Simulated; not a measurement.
# Timings for LiCaH: HF and r²SCAN

LiCaH has 3 atoms, and is taken here as neutral and with spin multiplicity 1. A run at the r²SCAN-D4/def2-SVP level (38 basis functions) needed 2.1 s, on 1 thread of an Intel Xeon at 2.5 GHz (Skylake/Cascade Lake). Every run below took under ten seconds.

Neighbour distances: Li–Ca 2.75 Å, Li–H 1.57 Å. Single points, run with an electronic-structure code. Hardware for each run: 1 thread of an Intel Xeon at 2.5 GHz (Skylake/Cascade Lake).
- r²SCAN-D4 (def2-SVP, 38 functions; no search from other starts): 2.1 s; energy −685.49181 hartree
- HF (STO-3G, 19 functions): 0.27 s; energy −677.85547 hartree

No cost ratio is given, since the runs differ in settings.

The r²SCAN-D4/def2-SVP run was launched with `dft run input.yaml --threads 1 --pin off --max-ram 2610MiB --events-out events.jsonl --progress --plain --runs-dir runs`.

Times are wall-clock times, each measured once on a shared host, where other jobs can slow it. The times of the program are those of a development build of December 2026. Unless noted, its times include a search for a lower state from other starts. Results belong to these settings; their convergence is not shown here.
